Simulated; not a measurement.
# C4H7F3 at 2 levels of theory: results, times and hardware

C4H7F3 has 14 atoms, and is taken here with a charge of +1 and with spin multiplicity 2. A run at the PBE0-D4/x2c-TZVPPall level (315 basis functions) took 36 s, on 4 threads of an Arm Neoverse V2. Every run below took under a minute.

Neighbour distances: C–F 1.38 to 1.39 Å, C–C 1.51 to 1.52 Å, C–H 1.09 Å. Single point with forces, computed with an electronic-structure code. Settings: def2-mTZVPP (183 functions); unrestricted; no search from other starts. r²SCANh-D3(BJ) took 8.0 s on 4 threads of an Arm Neoverse V2. Result: energy −455.68918 hartree.

Another geometry was used too. Neighbour distances: C–F 1.27 to 1.40 Å, C–C 1.43 to 1.71 Å, C–H 0.98 to 1.31 Å. The geometry need not be a minimum. Single point, computed with an electronic-structure code. Settings: x2c-TZVPPall (315 functions); restricted open-shell. PBE0-D4 took 36 s on 4 threads of an Arm Neoverse V2. Result: energy −455.73763 hartree.

The PBE0-D4/x2c-TZVPPall run was launched with `dft run in.yaml --threads 4 --pin off --events-out ev --progress --plain --max-ram 11315MiB`.

Each time is the wall time of a single run on a shared host, where other jobs can slow it. The times of the program are those of a development build of December 2026. Unless noted, its times include a search for a lower state from other starts. The results hold for the settings shown, and need not be converged.
